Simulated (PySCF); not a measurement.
Timings for WN6H12: PBE, r²SCAN and more

WN6H12 has 19 atoms, and is taken here with a charge of −1 and with spin multiplicity 2. A run at the r²SCAN level (176 basis functions) took 36 s in PySCF, on 4 threads of an Arm Neoverse V2, building on an earlier run. Every run below took under a minute.

Neighbour distances: W–N 2.05 to 2.08 Å, N–H 1.02 to 1.03 Å. Single points with forces, computed with PySCF 2.14.0. Settings: W def2-SVP with ECP60, N def2-SVP, H def2-SVP (176 functions); unrestricted; density fitting; started from an earlier run. Hardware for each run: 4 threads of an Arm Neoverse V2.

Method  Energy (hartree)  Wall time
PBE     −402.29894        18 s
revPBE  −402.62514        18 s
r²SCAN  −402.51035        36 s
HF      −399.83048        7.7 s

No ratio to PBE is drawn for r²SCAN, because of a start from an earlier run. The highest filled level lies above zero in at least one run, where the extra charge is then held only by the finite basis.

The r²SCAN run was launched with:
    OMP_NUM_THREADS=4 python run.py

Each time is the wall time of a single run on a shared host, where other jobs can slow it. The results hold for the settings shown, and need not be converged.
